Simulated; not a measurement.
# What PBE and r²SCAN cost for TaO4

The system is a crystal of composition TaO4. A run at the r²SCAN level (5 atoms, 12×12×8 k mesh) needed 19 s, on 1 thread of an Arm Neoverse V1. Every run below took under five minutes.

Cell: 5 atoms, space group P6/mmm, edges of 4.208, 4.208 and 3.891 Å, angles of 90°, 90° and 120°, 11.93 Å³ per atom. Single points with forces and stress, run with an electronic-structure code. Settings: a 12×12×8 k mesh; no spin polarisation. Hardware for each run: 1 thread of an Arm Neoverse V1.
- PBE (plane waves to 420 eV with PAW; also bands on a path, DOS, Bader charges and populations): 60 s; no gap, pressure 0.0 GPa
- r²SCAN (plane waves to 500 eV with PAW): 19 s; no gap, pressure −5.7 GPa

No cost ratio is given, since the runs differ in settings.

The r²SCAN run was launched with `dft run input.yaml --threads 1 --pin off --max-ram 2560MiB --backend cpu --events-out ev --progress --plain --runs-dir out`.

Each time is the wall time of a single run on a host shared with other jobs, which makes it rough. The program was a development build of December 2026, and later builds may differ in speed. The results hold for the settings shown, and need not be converged.
